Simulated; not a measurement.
# C6H5ClF2: results and run times by method

C6H5ClF2 (SMILES FC=C1CCC1=C(F)Cl) has 14 atoms, and is taken here as neutral and with spin multiplicity 1. A run at the CCSD(T)/def2-SVP level (155 basis functions) finished in 66 s, on 4 threads of an Arm Neoverse V1.

Neighbour distances: C–Cl 1.73 Å, C–F 1.33 to 1.34 Å, C–C 1.35 to 1.57 Å, C–H 1.10 to 1.11 Å. Single points, run with an electronic-structure code. Hardware for each run: 4 threads of an Arm Neoverse V1.
- MP2 (def2-TZVPP, 360 functions; 13 frozen orbitals): 15 s; energy −890.21791 hartree, correlation energy −1.63874 hartree
- CCSD(T) (def2-SVP, 155 functions; 13 frozen orbitals): 66 s; energy −889.31055 hartree, correlation energy −1.39281 hartree

No ratio is drawn from the two times, since the runs differ in settings.

Another geometry was used too. Neighbour distances: C–Cl 1.72 Å, C–F 1.34 Å, C–C 1.33 to 1.55 Å, C–H 1.08 to 1.09 Å. Single point, computed with an electronic-structure code. Settings: def2-SVP (155 functions); no search from other starts. r²SCAN-D4 took 2.6 s on 4 threads of an Arm Neoverse V1. Result: energy −890.73386 hartree.

The CCSD(T)/def2-SVP run was launched with `dft run input.yaml --threads 4 --pin off --max-ram 7830MiB --events-out events.jsonl --progress --plain --runs-dir runs`.

Times are wall-clock times, each measured once on a shared host, where other jobs can slow it. The times of the program are those of a development build of December 2026. Unless noted, its times include a search for a lower state from other starts. Results belong to these settings; their convergence is not shown here.
